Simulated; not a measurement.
K6: results and run times by method

K6 has 6 atoms, and is taken here as neutral and with spin multiplicity 1. A run at the CCSD(T)/def2-SVP level (144 basis functions) finished in 57 s, on 4 threads of an Arm Neoverse V1, building on an earlier run.

Neighbour distances: K–K 4.37 to 4.57 Å. Single points, run with an electronic-structure code. Settings: no search from other starts; started from an earlier run. Each one ran with 4 threads of an Arm Neoverse V1.

Method     Basis                      Energy (hartree)  Correlation energy (hartree)  HOMO–LUMO gap (eV)  Dipole (D)  Wall time  Notes
LDA        def2-TZVP (198 functions)  −3589.15107       –                             0.71                –           2.9 s
PBE        def2-TZVP (198 functions)  −3598.24940       –                             0.70                –           6.0 s
B97M-V     def2-TZVP (198 functions)  −3598.64486       –                             0.67                –           30 s
r²SCAN     def2-TZVP (198 functions)  −3599.31006       –                             0.79                0.38        20 s       also forces
HF         def2-TZVP (198 functions)  −3594.91986       –                             3.29                –           5.5 s
CAM-B3LYP  def2-TZVP (198 functions)  −3599.65898       –                             2.52                –           10 s
HSE06      def2-TZVP (198 functions)  −3598.48201       –                             0.85                –           10 s
PBE0       def2-TZVP (198 functions)  −3598.52866       –                             1.42                –           11 s
PBE-QIDH   def2-TZVP (198 functions)  −3597.93024       –                             –                   –           16 s       30 frozen orbitals
MP2        def2-TZVP (198 functions)  −3595.95571       −1.03585                      –                   –           9.5 s      30 frozen orbitals
RPA@PBE    def2-TZVP (198 functions)  −3596.51046       −1.61967                      –                   –           11 s       30 frozen orbitals
CCSD(T)    def2-SVP (144 functions)   −3594.87320       −0.40773                      –                   –           57 s       30 frozen orbitals

No ratio to PBE/def2-TZVP is drawn for the higher levels, because of different settings or a start from an earlier run.

The CCSD(T)/def2-SVP run was launched with:
    dft run in.yaml --threads 4 --pin off --events-out ev --progress --plain --max-ram 3916MiB

Each time is the wall time of a single run on a shared host, where other jobs can slow it. The times of the program are those of a development build of December 2026. Results belong to these settings; their convergence is not shown here.
